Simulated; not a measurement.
# C4H7NSeSi: results and run times by method

C4H7NSeSi (SMILES Nc1c[se]cc1[SiH3]) has 14 atoms, and is taken here as neutral and with spin multiplicity 1. A run at the CCSD(T)/def2-SVP level (155 basis functions) took 3.6 min, on 2 threads of an AMD EPYC (Zen 3). Every run below took under five minutes.

Neighbour distances include: C–Se 1.87 to 1.88 Å, Si–C 1.87 Å, C–N 1.40 Å, C–C 1.37 to 1.45 Å. Single points, run with an electronic-structure code. Each run used 2 threads of an AMD EPYC (Zen 3).

| Method | Basis | Energy (hartree) | Correlation energy (hartree) | Wall time | Notes |
| --- | --- | --- | --- | --- | --- |
| MP2 | def2-TZVPP (343 functions) | −2900.08072 | −1.24987 | 70 s | 19 frozen orbitals |
| CCSD(T) | def2-SVP (155 functions) | −2899.31576 | −1.12073 | 3.6 min | 19 frozen orbitals |

No cost ratio is given, since the runs differ in settings.

Another geometry was used too. Neighbour distances include: C–Se 1.85 to 1.86 Å, Si–C 1.88 Å, C–N 1.38 Å, C–C 1.36 to 1.44 Å. Single point, computed with an electronic-structure code. Settings: def2-SVP (155 functions); no search from other starts. r²SCAN-D4 took 12 s on 2 threads of an AMD EPYC (Zen 3). Result: energy −2901.72319 hartree, HOMO–LUMO gap 3.68 eV.

The CCSD(T)/def2-SVP run was launched with `dft run input.yaml --threads 2 --pin off --max-ram 5220MiB --events-out events.jsonl --progress --plain --runs-dir runs`.

Each time is the wall time of a single run on a shared host, where other jobs can slow it. The times of the program are those of a development build of December 2026. Unless noted, its times include a search for a lower state from other starts. Results belong to these settings; their convergence is not shown here.
